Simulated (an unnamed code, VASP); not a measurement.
# InAl3As4: results and run times by method

The system is a crystal of composition InAl3As4. A run at the HSE06 level (8 atoms, 4×4×2 k mesh) took 45 s in the unnamed code, on one NVIDIA H100 GPU and 2 threads of an AMD EPYC 7R13 (Zen 3).

Cell: 8 atoms, space group Cm, edges of 7.079, 7.079 and 7.081 Å, angles of 99.6°, 99.6° and 33.6°, 24.15 Å³ per atom. Single points with forces, stress and bands on a path, computed with the unnamed code. Settings: no spin polarisation.
- PBE (plane waves to 420 eV with PAW; 6×6×4 mesh; also fields on a grid): 33 s on 2 threads of an AMD EPYC 7R13 (Zen 3); gap 1.22 eV, pressure 1.9 GPa, largest force 0.052 eV/Å
- r²SCAN (plane waves to 500 eV with PAW; 6×6×4 mesh): 42 s on 2 threads of an AMD EPYC 7R13 (Zen 3); gap 1.68 eV, pressure 0.0 GPa, largest force 0.004 eV/Å
- HSE06 (plane waves to 420 eV with PAW; 4×4×2 mesh; also fields on a grid): 45 s on one NVIDIA H100 GPU and 2 threads of an AMD EPYC 7R13 (Zen 3); gap 1.97 eV, pressure 0.1 GPa, largest force 0.037 eV/Å
- PBE0 (plane waves to 420 eV with PAW; 4×4×2 mesh; also fields on a grid): 50 s on one NVIDIA H100 GPU and 2 threads of an AMD EPYC 7R13 (Zen 3); gap 2.63 eV, pressure 0.0 GPa, largest force 0.045 eV/Å

No ratio to PBE is drawn for r²SCAN, HSE06 or PBE0, since the runs differ in hardware or settings.

Starting cell: 8 atoms, space group Cm, edges of 7.147, 7.147 and 7.148 Å, angles of 99.6°, 99.6° and 33.6°, 24.85 Å³ per atom. Relaxation of cell and atoms, computed with VASP 6.6.1. Settings: plane waves to 550 eV with PAW (Al, As, In_d); a 6×6×4 k mesh; no spin polarisation. r²SCAN result: relaxed volume 24.13 Å³/atom, gap 1.67 eV.

r²SCAN includes a first relaxation with PBE.

Each step of the r²SCAN (VASP) run was launched with `mpirun -np 1 vasp_std > vasp.out`.

Each time is the wall time of a single run on a host shared with other jobs, which makes it rough. Other jobs may have used the GPU too. The unnamed code was a development build of December 2026, and later builds may differ in speed. Gaps are read on the k mesh, which can miss the band edges. Results belong to these settings; their convergence is not shown here.
